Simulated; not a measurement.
# How long does r²SCAN take for GdGaAl?

The system is a crystal of composition GdGaAl. A relaxation of cell and atoms at the r²SCAN level (3 atoms, 9×9×8 k mesh) needed 2.0 min, on 8 threads of an Arm Neoverse V2. Every run below took under five minutes.

Starting cell: 3 atoms, space group P-6m2, edges of 4.465, 4.465 and 3.727 Å, angles of 90°, 90° and 120°, 21.45 Å³ per atom. Relaxations of cell and atoms, run with an electronic-structure code. Further output: populations. Settings: a 9×9×8 k mesh; spin-polarised. Each run used 8 threads of an Arm Neoverse V2.

| Method | Basis | Relaxed volume (Å³/atom) | Gap (eV) | Net moment (μB) | Wall time | Notes |
| --- | --- | --- | --- | --- | --- | --- |
| PBE | PAW, 420 eV | 21.02 | none | 7.04 | 41 s |  |
| PBEsol | PAW, 420 eV | 20.13 | none | 7.03 | 21 s |  |
| r²SCAN | PAW, 500 eV | 21.89 | none | 7.25 | 2.0 min | also fields on a grid |

No ratio to PBE is drawn for r²SCAN, since the runs differ in settings.

The r²SCAN run was launched with `dft run input.yaml --threads 8 --pin off --max-ram 14336MiB --backend cpu --events-out ev --progress --plain --runs-dir out`.

Times are wall-clock times, each measured once on a host shared with other jobs, which makes it rough. The times of the program are those of a development build of December 2026. Some runs may not have reached the lowest state. Results belong to these settings; their convergence is not shown here.
